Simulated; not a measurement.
# VH8O4F2 at 8 levels of theory: results, times and hardware

VH8O4F2 has 15 atoms, and is taken here as neutral and with spin multiplicity 4, which need not be its ground state. A run at the RPA@PBE/def2-TZVP level (279 basis functions) took 15 s, on 4 threads of an Arm Neoverse V2, building on an earlier run. Every run below took under a minute.

Neighbour distances: V–F 2.03 Å, V–O 2.18 to 2.20 Å, V–H 2.21 to 2.25 Å, O–H 0.98 to 1.01 Å. Single points, computed with an electronic-structure code. Settings: def2-TZVP (279 functions); unrestricted; no search from other starts; started from an earlier run. Each run used 4 threads of an Arm Neoverse V2.

| Method | Energy (hartree) | Correlation energy (hartree) | Dipole (D) | Wall time | Notes |
| --- | --- | --- | --- | --- | --- |
| LDA | −1444.21352 | – | – | 3.0 s |  |
| PBE-D4 | −1449.08050 | – | 0.93 | 6.0 s | also forces |
| r²SCAN-D4 | −1449.56987 | – | – | 12 s |  |
| HF | −1446.31618 | – | – | 17 s |  |
| PBE0-D4 | −1449.10017 | – | – | 16 s |  |
| r²SCANh-D4 | −1449.52889 | – | – | 18 s |  |
| MP2 | −1448.17960 | −1.86340 | – | 13 s | 11 frozen orbitals |
| RPA@PBE | −1449.03648 | −2.86822 | – | 15 s | 11 frozen orbitals |

No ratio to PBE-D4 is drawn for the higher levels, since the runs differ in settings.

The RPA@PBE run was launched with `dft run in.yaml --threads 4 --pin off --events-out ev --progress --plain --max-ram 4787MiB`.

Times are wall-clock times, each measured once on a host shared with other jobs, which makes it rough. The program was a development build of December 2026, and later builds may differ in speed. Results belong to these settings; their convergence is not shown here.
